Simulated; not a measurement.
# What HF and r²SCAN cost for CH4ClFSiTe

CH4ClFSiTe (SMILES F[SiH]([TeH])CCl) has 9 atoms, and is taken here as neutral and with spin multiplicity 1. A run at the r²SCAN-D4/def2-SVP level (110 basis functions) took 2.4 s, on 2 threads of an Arm Neoverse V1. Every run below took under ten seconds.

Neighbour distances include: Si–Te 2.47 Å, C–Cl 1.79 Å, Si–F 1.62 Å, Si–C 1.91 Å. Single points, computed with an electronic-structure code. Each one ran with 2 threads of an Arm Neoverse V1.

| Method | Basis | Energy (hartree) | Wall time | Notes |
| --- | --- | --- | --- | --- |
| r²SCAN-D4 | def2-SVP (110 functions) | −1157.77822 | 2.4 s | no search from other starts; core potential |
| HF | STO-3G (59 functions) | −7425.14491 | 0.52 s |  |

No cost ratio is given, since the runs differ in settings.

The r²SCAN-D4/def2-SVP run was launched with `dft run input.yaml --threads 2 --pin off --max-ram 4350MiB --events-out events.jsonl --progress --plain --runs-dir runs`.

Times are wall-clock times, each measured once on a shared host, where other jobs can slow it. The program was a development build of December 2026, and later builds may differ in speed. Unless noted, its times include a search for a lower state from other starts. The results hold for the settings shown, and need not be converged.
